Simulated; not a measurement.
Timings for AlB2NH3: HF and r²SCAN

AlB2NH3 (SMILES B=[N+]1[BH2-][Al]1) has 7 atoms, and is taken here as neutral and with spin multiplicity 2. A run at the r²SCAN-D4/def2-SVP level (75 basis functions) took 4.8 s, on 1 thread of an Arm Neoverse V1. Every run below took under ten seconds.

Neighbour distances: Al–N 2.05 Å, Al–B 2.07 Å, B–N 1.26 to 1.54 Å, B–H 1.14 to 1.19 Å. Single points, run with an electronic-structure code. Settings: unrestricted. Each one ran with 1 thread of an Arm Neoverse V1.

Method     Basis                    Energy (hartree)  Wall time  Notes
r²SCAN-D4  def2-SVP (75 functions)  −348.40108        4.8 s      no search from other starts
HF         STO-3G (27 functions)    −343.21877        0.22 s

No cost ratio is given, since the runs differ in settings.

The r²SCAN-D4/def2-SVP run was launched with:
    dft run input.yaml --threads 1 --pin off --max-ram 2610MiB --events-out events.jsonl --progress --plain --runs-dir runs

Each time is the wall time of a single run on a shared host, where other jobs can slow it. The program was a development build of December 2026, and later builds may differ in speed. Unless noted, its times include a search for a lower state from other starts. Results belong to these settings; their convergence is not shown here.
